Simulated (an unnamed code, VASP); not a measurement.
# AlB3Sb4 at 4 levels of theory: results, times and hardware

The system is a crystal of composition AlB3Sb4. A run at the HSE06 level (8 atoms, 4×4×4 k mesh) took 2.7 min in the unnamed code, on 4 threads of an Arm Neoverse V1.

Cell: 8 atoms, space group I-42m, edges of 6.715 Å, angles of 131.6°, 131.6° and 70.9°, 20.75 Å³ per atom. Single points with forces, stress and bands on a path, computed with the unnamed code. Settings: no spin polarisation. Each run used 4 threads of an Arm Neoverse V1.

| Method | Basis | k mesh | Gap (eV) | Pressure (GPa) | Largest force (eV/Å) | Wall time |
| --- | --- | --- | --- | --- | --- | --- |
| PBE | PAW, 420 eV | 6×6×6 | 0.32 | 1.2 | 0.099 | 14 s |
| r²SCAN | PAW, 500 eV | 6×6×6 | 0.44 | 0.0 | 0.001 | 14 s |
| HSE06 | PAW, 420 eV | 4×4×4 | 0.83 | −1.1 | 0.068 | 2.7 min |
| PBE0 | PAW, 420 eV | 4×4×4 | 1.46 | −1.2 | 0.063 | 2.7 min |

No ratio to PBE is drawn for r²SCAN, HSE06 or PBE0, since the runs differ in settings.

Starting cell: 8 atoms, space group I-42m, edges of 6.744 Å, angles of 131.6°, 131.6° and 70.9°, 21.03 Å³ per atom. Relaxation of cell and atoms, computed with VASP 6.6.1. Settings: plane waves to 550 eV with PAW (Al, B, Sb); a 6×6×6 k mesh; no spin polarisation; r²SCAN. Result: relaxed volume 20.83 Å³/atom, gap 0.44 eV.

The HSE06 run was launched with `dft run input.yaml --threads 4 --pin off --max-ram 6451MiB --backend cpu --events-out ev --progress --plain --runs-dir out`.

Times are wall-clock times, each measured once on a shared host, where other jobs can slow it. The unnamed code was a development build of December 2026, and later builds may differ in speed. Gaps are read on the k mesh, which can miss the band edges. Results belong to these settings; their convergence is not shown here.
